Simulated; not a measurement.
Ni15Si16: results and run times by method

The system is a supercell of composition Ni15Si16. A run at the r²SCAN level (31 atoms, 3×2×3 k mesh) needed 40 s, on one NVIDIA H100 GPU and 2 threads of an AMD EPYC 7R13 (Zen 3). Every run below took under a minute.

Cell: 31 atoms, edges of 8.324 Å, angles of 103.8°, 131.8° and 95.5°, 12.61 Å³ per atom. Single points with forces, computed with an electronic-structure code. Settings: a 3×2×3 k mesh; no spin polarisation. Each one ran with one NVIDIA H100 GPU and 2 threads of an AMD EPYC 7R13 (Zen 3).

Method  Basis                         Gap (eV)  Largest force (eV/Å)  Wall time
LDA     PAW (an earlier set), 420 eV  none      0.239                 33 s
PBEsol  PAW (an earlier set), 420 eV  none      0.115                 34 s
r²SCAN  PAW (an earlier set), 500 eV  none      0.197                 40 s

No ratio to LDA is drawn for r²SCAN, since the runs differ in settings.

Each time is the wall time of a single run on a host shared with other jobs, which makes it rough. Other jobs may have used the GPU too. The times of the program are those of a development build of December 2026. Results belong to these settings; their convergence is not shown here.
